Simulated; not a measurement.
What PBE and r²SCAN cost for MgIr2Ga

The system is a crystal of composition MgIr2Ga. A relaxation of cell and atoms at the r²SCAN level (4 atoms, 14×14×14 k mesh) took 2.3 min, on 1 thread of an Arm Neoverse V1. Every run below took under five minutes.

Starting cell: 4 atoms, space group Fm-3m, edges of 4.342 Å, angles of 60°, 14.47 Å³ per atom. Relaxations of cell and atoms, computed with an electronic-structure code. Settings: a 14×14×14 k mesh; no spin polarisation. Hardware for each run: 1 thread of an Arm Neoverse V1.

Method  Basis        Relaxed volume (Å³/atom)  Gap (eV)  Wall time
PBE     PAW, 420 eV  14.45                     none      42 s
r²SCAN  PAW, 500 eV  14.05                     none      2.3 min

No ratio is drawn from the two times, since the runs differ in settings.

The r²SCAN run was launched with:
    dft run input.yaml --threads 1 --pin off --max-ram 2560MiB --backend cpu --events-out ev --progress --plain --runs-dir out

Each time is the wall time of a single run on a shared host, where other jobs can slow it. The times of the program are those of a development build of December 2026. The results hold for the settings shown, and need not be converged.
